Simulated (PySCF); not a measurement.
# How long does G₀W₀@PBE0 take for AlHBr2?

The system is AlHBr2 in a periodic box. A run at the G₀W₀@PBE0 level (4 atoms, 1×1×1 k mesh) needed 1.8 min in PySCF, on 2 threads of an Arm Neoverse V1, building on an earlier run. Every run below took under five minutes.

Cell: 4 atoms, edges of 13.000, 13.000 and 11.000 Å, angles of 90°. Single points, computed with PySCF 2.14.0. Settings: Gaussian basis pob-tzvp-rev2 (all-electron); a 1×1×1 k mesh; no spin polarisation; integrals read from an earlier run. Each one ran with 2 threads of an Arm Neoverse V1.

| Method | Gap (eV) | Correlation energy (eV/atom) | Wall time | Notes |
| --- | --- | --- | --- | --- |
| RPA@PBE | – | −5.664 | 73 s | 23 frozen bands; time includes a second solve with a finite-size correction |
| G₀W₀@PBE0 | 11.90 | – | 1.8 min | 23 frozen bands |

No cost ratio is given, because of a start from an earlier run. The 11.90 eV of G₀W₀@PBE0 is a quasiparticle gap; its starting point has 7.65 eV.

The G₀W₀@PBE0 run was launched with `OMP_NUM_THREADS=2 python -u run.py > log`.

Each time is the wall time of a single run on a host shared with other jobs, which makes it rough. Gaps lie between the cell's highest filled and lowest empty level on the k mesh. Results belong to these settings; their convergence is not shown here.
